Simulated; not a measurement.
# Timings for C6H4BCl: HF and r²SCAN

C6H4BCl (SMILES C#CC1=CC(Cl)=CB1) has 12 atoms, and is taken here as neutral and with spin multiplicity 1. A run at the r²SCAN-D4/def2-SVP level (136 basis functions) finished in 1.6 s, on 2 threads of an Intel Xeon 6975P-C (Granite Rapids).

Neighbour distances include: C–Cl 1.71 Å, C–C 1.20 to 1.48 Å, B–C 1.55 to 1.60 Å, C–H 1.05 to 1.08 Å. Single points, run with an electronic-structure code. Hardware for each run: 2 threads of an Intel Xeon 6975P-C (Granite Rapids).

| Method | Basis | Energy (hartree) | HOMO–LUMO gap (eV) | Wall time | Notes |
| --- | --- | --- | --- | --- | --- |
| r²SCAN-D4 | def2-SVP (136 functions) | −715.45148 | 1.60 | 1.6 s | no search from other starts |
| HF | STO-3G (48 functions) | −705.55137 | – | 0.22 s |  |

No ratio is drawn from the two times, since the runs differ in settings.

The r²SCAN-D4/def2-SVP run was launched with `dft run input.yaml --threads 2 --pin off --max-ram 5220MiB --events-out events.jsonl --progress --plain --runs-dir runs`.

Each time is the wall time of a single run on a shared host, where other jobs can slow it. The times of the program are those of a development build of December 2026. Unless noted, its times include a search for a lower state from other starts. The results hold for the settings shown, and need not be converged.
